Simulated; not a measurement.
# How long does r²SCAN take for Be3GeS4?

The system is a crystal of composition Be3GeS4. A relaxation of cell and atoms at the r²SCAN+rVV10 level (8 atoms, 6×6×6 k mesh) needed 15 s, on 4 threads of an Arm Neoverse V2. Every run below took under five minutes.

Starting cell: 8 atoms, space group Pm-3m, edges of 4.818 Å, angles of 90°, 13.98 Å³ per atom. Relaxation of cell and atoms, run with an electronic-structure code. Further output: fields on a grid. Settings: plane waves to 500 eV with PAW; a 6×6×6 k mesh; no spin polarisation. r²SCAN+rVV10 took 15 s on 4 threads of an Arm Neoverse V2. Result: relaxed volume 14.21 Å³/atom, no gap.

Starting cell: 8 atoms, space group P1, edges of 4.854, 4.763 and 4.813 Å, angles of 90.3°, 89.6° and 89.6°, 13.91 Å³ per atom. Relaxation of cell and atoms, run with an electronic-structure code. Settings: plane waves to 420 eV with PAW; a 4×4×4 k mesh; no spin polarisation. PBEsol took 64 s on 4 threads of an Arm Neoverse V2. Result: relaxed volume 20.20 Å³/atom, gap 1.13 eV.

The r²SCAN+rVV10 run was launched with `dft run input.yaml --threads 4 --pin off --max-ram 4608MiB --backend cpu --events-out ev --progress --plain --runs-dir out`.

Times are wall-clock times, each measured once on a shared host, where other jobs can slow it. The program was a development build of December 2026, and later builds may differ in speed. Gaps are read on the k mesh, which can miss the band edges. The results hold for the settings shown, and need not be converged.
